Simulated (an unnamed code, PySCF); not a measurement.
# What r²SCAN and CCSD(T) cost for C4H4B2ClF

C4H4B2ClF (SMILES FC1=CBC=CB1Cl) has 12 atoms, and is taken here as neutral and with spin multiplicity 1. A run at the CCSD(T)/def2-SVP level (136 basis functions) finished in 23 s in the unnamed code, on 4 threads of an Arm Neoverse V1.

Neighbour distances include: B–Cl 1.76 Å, C–F 1.34 Å, C–C 1.35 to 1.36 Å, B–C 1.55 to 1.58 Å. Single points, computed with the unnamed code. Hardware for each run: 4 threads of an Arm Neoverse V1.

| Method | Basis | Energy (hartree) | Correlation energy (hartree) | Wall time | Notes |
| --- | --- | --- | --- | --- | --- |
| MP2 | def2-TZVPP (315 functions) | −763.48632 | −1.23016 | 9.0 s | 12 frozen orbitals |
| CCSD(T) | def2-SVP (136 functions) | −762.82248 | −1.06785 | 23 s | 12 frozen orbitals |

No cost ratio is given, since the runs differ in settings.

Another geometry was used too. Neighbour distances include: B–Cl 1.70 Å, C–F 1.36 Å, C–C 1.34 to 1.35 Å, B–C 1.55 to 1.57 Å. TDDFT calculation with polarisability, run with PySCF 2.14.0 (with in-house routines). Settings: def2-SVPD (202 functions); density fitting; PBE0 (8 singlets and 3 triplets). Result: lowest singlet excitation 2.89 eV, HOMO–LUMO gap 4.06 eV.

Neighbour distances include: B–Cl 1.70 Å, C–F 1.36 Å, C–C 1.34 to 1.35 Å, B–C 1.55 to 1.57 Å. Single point, run with the unnamed code. Settings: def2-SVP (136 functions); no search from other starts. r²SCAN-D4 took 2.0 s on 4 threads of an Arm Neoverse V1. Result: energy −764.01608 hartree.

The CCSD(T)/def2-SVP run was launched with `dft run input.yaml --threads 4 --pin off --max-ram 7830MiB --events-out events.jsonl --progress --plain --runs-dir runs`.

Each time is the wall time of a single run on a shared host, where other jobs can slow it. The times of the unnamed code are those of a development build of December 2026. Unless noted, its times include a search for a lower state from other starts. The results hold for the settings shown, and need not be converged.
